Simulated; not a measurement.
# The cost of calculations on Li63CuSe32

The system is a supercell of composition Li63CuSe32. A relaxation of the atoms at the HSE06 level (96 atoms, 1×1×1 shifted k mesh) took 48 s, on one NVIDIA GB200 GPU and 8 threads of an Arm Neoverse V2.

Starting cell: 96 atoms, edges of 11.895 Å, angles of 90°, 17.53 Å³ per atom. Relaxation of the atoms, computed with an electronic-structure code. Further output: populations and analysis of states. Settings: plane waves to 420 eV with PAW; a 1×1×1 shifted k mesh; no spin polarisation; symmetry off. HSE06 took 48 s on one NVIDIA GB200 GPU and 8 threads of an Arm Neoverse V2. Result: gap 4.18 eV.

Starting cell: 96 atoms, edges of 11.895 Å, angles of 90°, 17.53 Å³ per atom. Its atoms' positions may differ from those above. Relaxation of the atoms, run with an electronic-structure code. Further output: populations. Settings: plane waves to 420 eV with PAW; a 1×1×1 shifted k mesh; no spin polarisation; symmetry off. PBEsol took 3.4 s on one NVIDIA GB200 GPU and 8 threads of an Arm Neoverse V2. Result: gap 2.91 eV.

The HSE06 run was launched with `dft run in.yaml --threads 8 --pin off --max-ram 118750MiB --runs-dir r --events-out ev --progress --plain --backend cuda --devices 0, --max-vram 170GiB`.

Times are wall-clock times, each measured once on a shared host, where other jobs can slow it. Other jobs may have used the GPU too. The program was a development build of December 2026, and later builds may differ in speed. Gaps lie between the cell's highest filled and lowest empty level on the k mesh. The results hold for the settings shown, and need not be converged.
